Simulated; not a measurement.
# Timings for InN2: PBE, CCSD(T) and more

InN2 has 3 atoms, and is taken here as neutral and with spin multiplicity 4, which need not be its ground state. A run at the CCSD(T)/def2-TZVPP level (112 basis functions) finished in 6.0 s, on 4 threads of an Intel Xeon Platinum 8488C (Sapphire Rapids), building on an earlier run.

Neighbour distances: In–N 2.34 Å, N–N 1.15 Å. Single points, computed with an electronic-structure code. Settings: unrestricted. Each one ran with 4 threads of an Intel Xeon Platinum 8488C (Sapphire Rapids).

| Method | Basis | Energy (hartree) | Correlation energy (hartree) | Wall time | Notes |
| --- | --- | --- | --- | --- | --- |
| LDA | def2-TZVP (112 functions) | −298.33737 | – | 0.40 s | no search from other starts; core potential; started from an earlier run |
| PBE-D4 | def2-TZVP (112 functions) | −299.42565 | – | 0.85 s | no search from other starts; core potential; started from an earlier run |
| r²SCAN-D4 | def2-TZVP (112 functions) | −299.55974 | – | 1.2 s | no search from other starts; core potential; started from an earlier run |
| HF | STO-3G (37 functions) | −5790.23106 | – | 0.25 s | no search from other starts |
| CAM-B3LYP-D4 | def2-TZVP (112 functions) | −299.46739 | – | 1.1 s | no search from other starts; core potential; started from an earlier run |
| HSE06-D4 | def2-TZVP (112 functions) | −299.41236 | – | 1.1 s | no search from other starts; core potential; started from an earlier run |
| PBE0-D4 | def2-TZVP (112 functions) | −299.41840 | – | 3.6 s | core potential; started from an earlier run |
| PBE-QIDH | def2-TZVP (112 functions) | −299.19118 | – | 1.6 s | 6 frozen orbitals; no search from other starts; core potential; started from an earlier run |
| MP2 | def2-TZVP (112 functions) | −298.66915 | −0.60935 | 0.80 s | 6 frozen orbitals; no search from other starts; core potential; started from an earlier run |
| RPA@PBE | def2-TZVP (112 functions) | −298.92129 | −0.90108 | 1.4 s | 6 frozen orbitals; no search from other starts; core potential; started from an earlier run |
| CCSD(T) | def2-TZVPP (112 functions) | −298.68899 | −0.62919 | 6.0 s | 6 frozen orbitals; no search from other starts; core potential; started from an earlier run |

No ratio to PBE-D4/def2-TZVP is drawn for the higher levels, because of different settings or a start from an earlier run.

The CCSD(T)/def2-TZVPP run was launched with `dft run in.yaml --threads 4 --pin off --events-out ev --progress --plain --max-ram 3916MiB`.

Times are wall-clock times, each measured once on a shared host, where other jobs can slow it. The program was a development build of December 2026, and later builds may differ in speed. Unless noted, its times include a search for a lower state from other starts. Results belong to these settings; their convergence is not shown here.
